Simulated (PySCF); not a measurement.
# C2H6O2Pr at 2 levels of theory: results, times and hardware

C2H6O2Pr has 11 atoms, and is taken here with a charge of +2 and with spin multiplicity 1. A run at the CAM-B3LYP level (116 basis functions) needed 14 s in PySCF, on 2 threads of an Arm Neoverse V2, building on an earlier run.

Neighbour distances: Pr–O 1.92 Å, Pr–C 3.36 Å, C–O 1.45 Å, C–H 1.10 Å. Single points with forces, computed with PySCF 2.14.0. Settings: Pr lcecp-2-SVP with ECP47, O def2-SVP, C def2-SVP, H def2-SVP (116 functions); density fitting; one f electron in the core, outside the multiplicity; started from an earlier run. Hardware for each run: 2 threads of an Arm Neoverse V2.
- TPSS: 17 s; energy −268.84508 hartree, HOMO–LUMO gap 3.40 eV
- CAM-B3LYP: 14 s; energy −268.63617 hartree, HOMO–LUMO gap 7.46 eV

No ratio is drawn from the two times, because of a start from an earlier run.

The CAM-B3LYP run was launched with `OMP_NUM_THREADS=2 python run.py`.

Times are wall-clock times, each measured once on a shared host, where other jobs can slow it. Results belong to these settings; their convergence is not shown here.
